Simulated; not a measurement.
How long does CCSD(T) take for C3H11NSn?

C3H11NSn (SMILES CC(C)[NH2+][SnH2-]) has 16 atoms, and is taken here as neutral and with spin multiplicity 1. A run at the CCSD(T)/def2-SVP level (137 basis functions) needed 58 s, on 2 threads of an Arm Neoverse V1.

Neighbour distances include: Sn–N 2.42 Å, C–N 1.48 Å, C–C 1.52 to 1.53 Å, Sn–H 1.80 Å. Single points, run with an electronic-structure code. Settings: core potential. Hardware for each run: 2 threads of an Arm Neoverse V1.

Method   Basis                       Energy (hartree)  Correlation energy (hartree)  Wall time  Notes
MP2      def2-TZVPP (328 functions)  −388.94855        −1.08585                      19 s       8 frozen orbitals
CCSD(T)  def2-SVP (137 functions)    −388.48956        −0.82559                      58 s       8 frozen orbitals

No cost ratio is given, since the runs differ in settings.

Another geometry was used too. Neighbour distances include: Sn–N 2.44 Å, C–N 1.46 Å, C–C 1.52 to 1.53 Å, Sn–H 1.80 Å. Single point, computed with an electronic-structure code. Settings: def2-SVP (137 functions); no search from other starts; core potential. r²SCAN-D4 took 3.6 s on 2 threads of an Arm Neoverse V1. Result: energy −389.81830 hartree.

The CCSD(T)/def2-SVP run was launched with:
    dft run input.yaml --threads 2 --pin off --max-ram 4350MiB --events-out events.jsonl --progress --plain --runs-dir runs

Times are wall-clock times, each measured once on a shared host, where other jobs can slow it. The program was a development build of December 2026, and later builds may differ in speed. Unless noted, its times include a search for a lower state from other starts. The results hold for the settings shown, and need not be converged.
